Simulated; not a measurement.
# Timings for B2SiH5O: PBE, CCSD(T) and more

B2SiH5O has 9 atoms, and is taken here with a charge of +1 and with spin multiplicity 1. A run at the CCSD(T)/def2-TZVPP level (205 basis functions) took 54 s, on 2 threads of an Intel Xeon Platinum 8259CL (Cascade Lake). Every run below took under a minute.

Neighbour distances include: Si–O 1.88 Å, B–Si 2.02 Å, B–B 1.62 Å, O–H 0.97 Å. Single points, computed with an electronic-structure code. Settings: def2-TZVPP (205 functions). Each one ran with 2 threads of an Intel Xeon Platinum 8259CL (Cascade Lake).
- PBE-D4: 3.1 s; energy −416.79681 hartree
- r²SCAN-D4: 4.6 s; energy −417.00590 hartree
- B3LYP-D4: 3.9 s; energy −417.15785 hartree
- PBE0-D4: 3.5 s; energy −416.83573 hartree, HOMO–LUMO gap 4.16 eV
- ωB97M-V: 10 s; energy −417.03684 hartree
- CCSD(T) (8 frozen orbitals): 54 s; energy −416.39243 hartree, correlation energy −0.59388 hartree

At the same numerical settings on the same kind of machine, r²SCAN-D4 took about 1.5 times as long as PBE-D4, ωB97M-V about 3.3 times and CCSD(T) about 18 times.

The CCSD(T) run was launched with `dft run in.yaml --threads 2 --pin off --events-out ev --progress --plain --max-ram 4352MiB`.

Each time is the wall time of a single run on a shared host, where other jobs can slow it. The times of the program are those of a development build of December 2026. Unless noted, its times include a search for a lower state from other starts. Results belong to these settings; their convergence is not shown here.
